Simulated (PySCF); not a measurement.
# Timings for C3H11Ga2NO2: PBE and PBE0

C3H11Ga2NO2 has 19 atoms, and is taken here as neutral and with spin multiplicity 1. An NMR calculation at the PBE0/pcSseg-1 level (239 basis functions) finished in 96 s in PySCF, on 1 thread of an Arm Neoverse N1. Every run below took under five minutes.

Neighbour distances include: Ga–O 1.81 to 1.97 Å, Ga–N 2.03 Å, Ga–C 2.03 Å, C–O 1.39 to 1.42 Å. NMR calculations, run with PySCF 2.14.0 (with in-house routines). Settings: pcSseg-1 (239 functions); density fitting. Hardware for each run: 1 thread of an Arm Neoverse N1.

| Method | Mean C shielding (ppm) | Mean H shielding (ppm) | HOMO–LUMO gap (eV) | Wall time | Notes |
| --- | --- | --- | --- | --- | --- |
| PBE | 62.8 | 25.98 | 2.61 | 1.9 min |  |
| PBE0 | 67.9 | 26.22 | 5.89 | 96 s | continuum solvent, water; also field gradients |

No cost ratio is given, since the runs differ in settings.

Times are wall-clock times, each measured once on a host shared with other jobs, which makes it rough. The results hold for the settings shown, and need not be converged.
